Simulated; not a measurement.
The cost of calculations on CH8SiSn

CH8SiSn has 11 atoms, and is taken here with a charge of +1 and with spin multiplicity 2. A run at the HSE06-D3(BJ)-ATM/def2-TZVPP level (235 basis functions) finished in 7.0 s, on 4 threads of an Arm Neoverse V2. Every run below took under a minute.

Neighbour distances include: Sn–Si 2.56 Å, Si–C 1.88 Å, Sn–H 1.71 Å, Si–H 1.49 Å. Single points, run with an electronic-structure code. Settings: core potential. Hardware for each run: 4 threads of an Arm Neoverse V2.

Method            Basis                        Energy (hartree)  Wall time  Notes
B97               def2-TZVPP (235 functions)   −546.34876        15 s       restricted open-shell; also forces
HSE06-D3(BJ)-ATM  def2-TZVPP (235 functions)   −546.19286        7.0 s      restricted open-shell; density fitting
r²SCANh           def2-mTZVPP (122 functions)  −546.36915        6.5 s      unrestricted; also forces

No ratio to B97/def2-TZVPP is drawn for HSE06-D3(BJ)-ATM/def2-TZVPP or r²SCANh/def2-mTZVPP, since the runs differ in settings.

The HSE06-D3(BJ)-ATM/def2-TZVPP run was launched with:
    dft run in.yaml --threads 4 --pin off --events-out ev --progress --plain --max-ram 10444MiB

Times are wall-clock times, each measured once on a shared host, where other jobs can slow it. The program was a development build of December 2026, and later builds may differ in speed. Unless noted, its times include a search for a lower state from other starts. Results belong to these settings; their convergence is not shown here.
